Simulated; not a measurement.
# Timings for B8H7Cl: PBE, RPA@PBE and more

B8H7Cl has 16 atoms, and is taken here with a charge of −2 and with spin multiplicity 1. A run at the RPA@PBE/def2-SVPD level (243 basis functions) finished in 12 s, on 4 threads of an Arm Neoverse V1, building on an earlier run. Every run below took under a minute.

Neighbour distances: B–Cl 1.93 Å, B–B 1.63 to 1.90 Å, B–H 1.22 to 1.23 Å. Single points, run with an electronic-structure code. Settings: no search from other starts; started from an earlier run. Each run used 4 threads of an Arm Neoverse V1.

| Method | Basis | Energy (hartree) | Correlation energy (hartree) | HOMO–LUMO gap (eV) | Wall time | Notes |
| --- | --- | --- | --- | --- | --- | --- |
| PBE-D4 | def2-TZVPD (405 functions) | −662.89555 | – | 1.70 | 12 s | also forces |
| r²SCAN-D4 | def2-TZVPD (405 functions) | −663.23724 | – | 2.25 | 16 s |  |
| HF | def2-TZVPD (405 functions) | −661.07822 | – | 5.78 | 12 s |  |
| PBE0-D4 | def2-TZVPD (405 functions) | −662.98608 | – | 2.97 | 17 s |  |
| ωB97M-V | def2-TZVPD (405 functions) | −663.25650 | – | 5.25 | 43 s |  |
| ωB97X-V | def2-TZVPD (405 functions) | −663.28754 | – | 5.87 | 38 s |  |
| MP2 | def2-SVPD (243 functions) | −661.71640 | −0.97874 | – | 7.0 s | 13 frozen orbitals |
| RPA@PBE | def2-SVPD (243 functions) | −662.26769 | −1.58421 | – | 12 s | 13 frozen orbitals |

No ratio to PBE-D4/def2-TZVPD is drawn for the higher levels, since the runs differ in settings. The highest filled level lies above zero in at least one run, where the extra charge is then held only by the finite basis.

The RPA@PBE/def2-SVPD run was launched with `dft run in.yaml --threads 4 --pin off --events-out ev --progress --plain --max-ram 4787MiB`.

Times are wall-clock times, each measured once on a host shared with other jobs, which makes it rough. The program was a development build of December 2026, and later builds may differ in speed. The results hold for the settings shown, and need not be converged.
